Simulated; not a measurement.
# What PBEsol and HSE06 cost for La8GaAl7O24

The system is a periodic cell of composition La8GaAl7O24. A run at the HSE06 level (40 atoms, 1×1×1 k mesh) took 20 s, on one NVIDIA H100 GPU and 2 threads of an AMD EPYC 7R13 (Zen 3). Every run below took under a minute.

Cell: 40 atoms, space group R-3, edges of 7.586 Å, angles of 90°, 10.91 Å³ per atom. Single point with forces, populations and analysis of states, run with an electronic-structure code. Settings: plane waves to 420 eV with PAW; a 1×1×1 k mesh; no spin polarisation. HSE06 took 20 s on one NVIDIA H100 GPU and 2 threads of an AMD EPYC 7R13 (Zen 3). Result: gap 5.60 eV, largest force 0.113 eV/Å.

Starting cell: 40 atoms, edges of 7.566 Å, angles of 90°, 10.83 Å³ per atom. Relaxation of the atoms and part of the cell, run with an electronic-structure code. Further output: populations. Settings: plane waves to 420 eV with PAW; a 1×1×1 shifted k mesh; no spin polarisation; symmetry off. PBEsol took 29 s on one NVIDIA H100 GPU and 2 threads of an AMD EPYC 7R13 (Zen 3). Result: relaxed volume 10.91 Å³/atom, gap 4.61 eV.

The HSE06 run was launched with `dft run in.yaml --threads 2 --pin off --max-ram 30400MiB --runs-dir r --events-out ev --progress --plain --backend cuda --devices 0, --max-vram 18GiB`.

Each time is the wall time of a single run on a shared host, where other jobs can slow it. Other jobs may have used the GPU too. The times of the program are those of a development build of December 2026. Gaps are read on the k mesh, which can miss the band edges. The 1×1×1 mesh is coarse, and a denser one would cost more. The results hold for the settings shown, and need not be converged.
